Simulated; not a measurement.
# Sn5: results and run times by method

Sn5 has 5 atoms, and is taken here with a charge of −1 and with spin multiplicity 2. A run at the RPA@PBE/def2-TZVPD level (280 basis functions) finished in 67 s, on 4 threads of an Arm Neoverse N1, building on an earlier run. Every run below took under five minutes.

Neighbour distances: Sn–Sn 2.84 to 3.27 Å. Single points, computed with an electronic-structure code. Settings: unrestricted; no search from other starts. Each one ran with 4 threads of an Arm Neoverse N1.

| Method | Basis | Energy (hartree) | Correlation energy (hartree) | Wall time | Notes |
| --- | --- | --- | --- | --- | --- |
| BLYP-D4 | def2-TZVPD (280 functions) | −1071.52453 | – | 26 s | core potential; started from an earlier run |
| PBE-D4 | def2-TZVPD (280 functions) | −1071.76776 | – | 23 s | core potential; started from an earlier run; also forces |
| r²SCAN-D4 | def2-TZVPD (280 functions) | −1072.15036 | – | 52 s | core potential; started from an earlier run |
| HF | STO-3G (135 functions) | −29816.36828 | – | 38 s |  |
| BHLYP-D4 | def2-TZVPD (280 functions) | −1071.39503 | – | 2.6 min | core potential; started from an earlier run |
| PBE0-D4 | def2-TZVPD (280 functions) | −1071.78583 | – | 67 s | core potential; started from an earlier run |
| MP2 | def2-TZVPD (280 functions) | −1068.51133 | −1.59046 | 77 s | 20 frozen orbitals; core potential; started from an earlier run |
| RPA@PBE | def2-TZVPD (280 functions) | −1068.96766 | −2.13074 | 67 s | 20 frozen orbitals; core potential; started from an earlier run |

No ratio to PBE-D4/def2-TZVPD is drawn for the higher levels, since the runs differ in settings. The highest filled level lies above zero in at least one run, where the extra charge is then held only by the finite basis. ⟨S²⟩ of the unrestricted determinant reaches 1.85, against 0.75 for a pure spin state.

The RPA@PBE/def2-TZVPD run was launched with `dft run in.yaml --threads 4 --pin off --events-out ev --progress --plain --max-ram 8704MiB`.

Times are wall-clock times, each measured once on a shared host, where other jobs can slow it. The program was a development build of December 2026, and later builds may differ in speed. Results belong to these settings; their convergence is not shown here.
